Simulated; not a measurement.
# The cost of calculations on C2H5AlF2O

C2H5AlF2O has 11 atoms, and is taken here as neutral and with spin multiplicity 1. A run at the CCSD(T)/def2-TZVPP level (267 basis functions) finished in 5.5 min, on 4 threads of an Arm Neoverse V1.

Neighbour distances include: Al–F 1.65 Å, Al–C 1.98 Å, C–F 1.35 Å, C–O 1.19 Å. No bond of normal length joins C2H3AlF2O and H2, which come within 2.15 Å. Single points, run with an electronic-structure code. Hardware for each run: 4 threads of an Arm Neoverse V1.

| Method | Basis | Energy (hartree) | Correlation energy (hartree) | HOMO–LUMO gap (eV) | Dipole (D) | Wall time | Notes |
| --- | --- | --- | --- | --- | --- | --- | --- |
| BLYP-D4 | def2-TZVPP (267 functions) | −596.75047 | – | 5.56 | – | 2.6 s |  |
| revPBE-D4 | def2-TZVPP (267 functions) | −596.64445 | – | 5.59 | – | 2.6 s |  |
| B97M-V | def2-TZVPP (267 functions) | −596.64223 | – | 6.27 | – | 13 s |  |
| r²SCAN-D4 | def2-TZVPP (267 functions) | −596.60359 | – | 6.20 | 3.20 | 6.5 s | also forces |
| HSE06-D4 | def2-TZVPP (267 functions) | −596.29092 | – | 7.23 | – | 4.0 s |  |
| PBE0-D4 | def2-TZVPP (267 functions) | −596.31348 | – | 8.01 | – | 3.6 s |  |
| r²SCAN0-D4 | def2-TZVPP (267 functions) | −596.54813 | – | 8.43 | – | 7.0 s |  |
| PBE-QIDH | def2-TZVPP (267 functions) | −596.17494 | – | – | – | 7.5 s | 10 frozen orbitals |
| MP2 | def2-QZVPP (505 functions) | −595.81094 | −1.25522 | – | – | 30 s | 10 frozen orbitals |
| RPA@PBE | def2-TZVPP (267 functions) | −596.26993 | −1.81755 | – | – | 6.5 s | 10 frozen orbitals |
| CCSD(T) | def2-TZVPP (267 functions) | −595.75756 | −1.22578 | – | – | 5.5 min | 10 frozen orbitals |

At the same numerical settings on the same kind of machine, PBE-QIDH/def2-TZVPP took about 2.9 times as long as BLYP-D4/def2-TZVPP, RPA@PBE/def2-TZVPP about 2.5 times and CCSD(T)/def2-TZVPP about 130 times. No ratio to BLYP-D4/def2-TZVPP is drawn for r²SCAN-D4/def2-TZVPP or MP2/def2-QZVPP, since the runs differ in settings.

The CCSD(T)/def2-TZVPP run was launched with `dft run in.yaml --threads 4 --pin off --events-out ev --progress --plain --max-ram 10444MiB`.

Times are wall-clock times, each measured once on a host shared with other jobs, which makes it rough. The program was a development build of December 2026, and later builds may differ in speed. Unless noted, its times include a search for a lower state from other starts. The results hold for the settings shown, and need not be converged.
